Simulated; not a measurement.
# GaAlH2S at 2 levels of theory: results, times and hardware

GaAlH2S (SMILES [Al+]1[S][GaH2-]1) has 5 atoms, and is taken here as neutral and with spin multiplicity 1. A run at the r²SCAN-D4/def2-SVP level (78 basis functions) finished in 1.4 s, on 2 threads of an Arm Neoverse V1.

Neighbour distances: Ga–S 2.25 Å, Ga–Al 2.75 Å, Al–S 2.21 Å, Ga–H 1.57 Å. Single points, computed with an electronic-structure code. Hardware for each run: 2 threads of an Arm Neoverse V1.
- r²SCAN-D4 (def2-SVP, 78 functions; no search from other starts): 1.4 s; energy −2566.19074 hartree
- HF (STO-3G, 38 functions): 0.62 s; energy −2534.21826 hartree

No ratio is drawn from the two times, since the runs differ in settings.

The r²SCAN-D4/def2-SVP run was launched with `dft run input.yaml --threads 2 --pin off --max-ram 4350MiB --events-out events.jsonl --progress --plain --runs-dir runs`.

Times are wall-clock times, each measured once on a shared host, where other jobs can slow it. The program was a development build of December 2026, and later builds may differ in speed. Unless noted, its times include a search for a lower state from other starts. Results belong to these settings; their convergence is not shown here.
